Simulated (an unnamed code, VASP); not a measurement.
# What r²SCAN cost for Rb3GaF6

The system is a crystal of composition Rb3GaF6. A relaxation of cell and atoms at the r²SCAN+rVV10 level (10 atoms, 4×4×4 k mesh) finished in 42 s in the unnamed code, on 4 threads of an Arm Neoverse V1.

Starting cell: 10 atoms, space group R-3, edges of 6.242 Å, angles of 62.3°, 18.07 Å³ per atom. Relaxation of cell and atoms, run with the unnamed code. Further output: fields on a grid. Settings: plane waves to 500 eV with PAW; a 4×4×4 k mesh; no spin polarisation. r²SCAN+rVV10 took 42 s on 4 threads of an Arm Neoverse V1. Result: relaxed volume 17.68 Å³/atom, gap 6.90 eV.

The cell is the same as at the start above. Single point with forces, stress and fields on a grid, computed with VASP 6.6.1. Settings: plane waves to 600 eV with PAW (F, Ga_d, Rb_sv); a 4×4×4 k mesh; no spin polarisation. PBEsol result: gap 5.92 eV, pressure 0.1 GPa, largest force 0.061 eV/Å.

The r²SCAN+rVV10 run was launched with `dft run input.yaml --threads 4 --pin off --max-ram 4608MiB --backend cpu --events-out ev --progress --plain --runs-dir out`.

Times are wall-clock times, each measured once on a shared host, where other jobs can slow it. The unnamed code was a development build of December 2026, and later builds may differ in speed. Gaps are read on the k mesh, which can miss the band edges. Results belong to these settings; their convergence is not shown here.
